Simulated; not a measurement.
# Timings for Si48C46: PBE, HSE06 and more

The system is a supercell of composition Si48C46 with a charge of −2 per cell. A run at the HSE06 level (94 atoms, 1×1×1 shifted k mesh) needed 84 s, on 8 threads of an Intel Xeon 6975P-C (Granite Rapids), building on an earlier run. Every run below took under five minutes.

Cell: 94 atoms, edges of 10.718, 10.718 and 10.129 Å, angles of 90°, 90° and 120°, 10.72 Å³ per atom. Single points with forces, run with an electronic-structure code. Settings: no spin polarisation. Each one ran with 8 threads of an Intel Xeon 6975P-C (Granite Rapids).

| Method | Basis | k mesh | Gap (eV) | Largest force (eV/Å) | Wall time | Notes |
| --- | --- | --- | --- | --- | --- | --- |
| PBE | PAW (an earlier set), 420 eV | 2×2×2 shifted | 0.53 | 0.133 | 23 s | started from an earlier run; also populations and analysis of states |
| r²SCAN | PAW (an earlier set), 500 eV | 1×1×1 shifted | 0.78 | 0.319 | 11 s |  |
| HSE06 | PAW (an earlier set), 420 eV | 1×1×1 shifted | 1.22 | 0.240 | 84 s | started from an earlier run; also populations and analysis of states |

No ratio to PBE is drawn for r²SCAN or HSE06, since the runs differ in settings.

The HSE06 run was launched with `dft run input.yaml --threads 8 --pin off --max-ram 19783MiB --backend cpu --events-out ev --progress --plain --runs-dir out`.

Times are wall-clock times, each measured once on a shared host, where other jobs can slow it. The program was a development build of December 2026, and later builds may differ in speed. Gaps lie between the cell's highest filled and lowest empty level on the k mesh. The results hold for the settings shown, and need not be converged.
